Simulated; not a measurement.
# What HF and r²SCAN cost for GePNHF2

GePNHF2 (SMILES FP[N][Ge][F]) has 6 atoms, and is taken here as neutral and with spin multiplicity 2. A run at the r²SCAN-D4/def2-SVP level (97 basis functions) finished in 1.8 s, on 2 threads of an Intel Xeon 6975P-C (Granite Rapids). Every run below took under ten seconds.

Neighbour distances include: Ge–F 1.84 Å, Ge–N 1.81 Å, P–F 1.65 Å, P–N 1.57 Å. Single points, computed with an electronic-structure code. Settings: unrestricted. Each one ran with 2 threads of an Intel Xeon 6975P-C (Granite Rapids).
- r²SCAN-D4 (def2-SVP, 97 functions; no search from other starts): 1.8 s; energy −2672.70338 hartree
- HF (STO-3G, 43 functions): 0.88 s; energy −2639.00942 hartree

No ratio is drawn from the two times, since the runs differ in settings.

The r²SCAN-D4/def2-SVP run was launched with `dft run input.yaml --threads 2 --pin off --max-ram 4350MiB --events-out events.jsonl --progress --plain --runs-dir runs`.

Each time is the wall time of a single run on a shared host, where other jobs can slow it. The times of the program are those of a development build of December 2026. Unless noted, its times include a search for a lower state from other starts. Results belong to these settings; their convergence is not shown here.
